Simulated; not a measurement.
Timings for LaRh2B2C: PBEsol and r²SCAN

The system is a periodic cell of composition LaRh2B2C. A run at the r²SCAN level (30 atoms, 4×4×4 shifted k mesh) needed 19 s, on 8 threads of an Arm Neoverse V2.

Cell: 30 atoms, space group I4/mmm, edges of 7.963 Å, angles of 99.7°, 114.5° and 114.5°, 12.68 Å³ per atom. Single point with forces and stress, computed with an electronic-structure code. Settings: plane waves to 420 eV with PAW; a 4×4×4 shifted k mesh; no spin polarisation. PBEsol took 16 s on 8 threads of an Arm Neoverse N1. Result: no gap, pressure 0.0 GPa.

Another cell: 30 atoms, space group I4/mmm, edges of 8.018 Å, angles of 100°, 114.4° and 114.4°, 12.96 Å³ per atom. Single point with forces, stress and fields on a grid, run with an electronic-structure code. Settings: plane waves to 500 eV with PAW; a 4×4×4 shifted k mesh; no spin polarisation. r²SCAN took 19 s on 8 threads of an Arm Neoverse V2. Result: no gap, pressure 0.0 GPa, largest force 0.016 eV/Å.

The r²SCAN run was launched with:
    dft run input.yaml --threads 8 --pin off --max-ram 14336MiB --backend cpu --events-out ev --progress --plain --runs-dir out

Times are wall-clock times, each measured once on a host shared with other jobs, which makes it rough. The times of the program are those of a development build of December 2026. Results belong to these settings; their convergence is not shown here.
